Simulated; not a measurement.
# C4H2F6 at 3 levels of theory: results, times and hardware

C4H2F6 (SMILES C=C(C(F)(F)F)C(F)(F)F) has 12 atoms, and is taken here as neutral and with spin multiplicity 1. A run at the CCSD(T)/def2-SVP level (150 basis functions) took 5.4 min, on 2 threads of an AMD EPYC (Zen 3).

Neighbour distances: C–F 1.34 Å, C–C 1.33 to 1.51 Å, C–H 1.09 Å. Single points, run with an electronic-structure code. Hardware for each run: 2 threads of an AMD EPYC (Zen 3).
- MP2 (def2-TZVPP, 338 functions; 10 frozen orbitals): 53 s; energy −751.69868 hartree, correlation energy −2.10730 hartree
- CCSD(T) (def2-SVP, 150 functions; 10 frozen orbitals): 5.4 min; energy −750.36038 hartree, correlation energy −1.68799 hartree

No cost ratio is given, since the runs differ in settings.

Another geometry was used too. Neighbour distances: C–F 1.34 Å, C–C 1.32 to 1.51 Å, C–H 1.08 Å. Single point, computed with an electronic-structure code. Settings: def2-SVP (150 functions); no search from other starts. r²SCAN-D4 took 7.5 s on 2 threads of an AMD EPYC (Zen 3). Result: energy −751.77791 hartree, HOMO–LUMO gap 6.11 eV.

The CCSD(T)/def2-SVP run was launched with `dft run input.yaml --threads 2 --pin off --max-ram 5220MiB --events-out events.jsonl --progress --plain --runs-dir runs`.

Times are wall-clock times, each measured once on a host shared with other jobs, which makes it rough. The program was a development build of December 2026, and later builds may differ in speed. Unless noted, its times include a search for a lower state from other starts. Results belong to these settings; their convergence is not shown here.
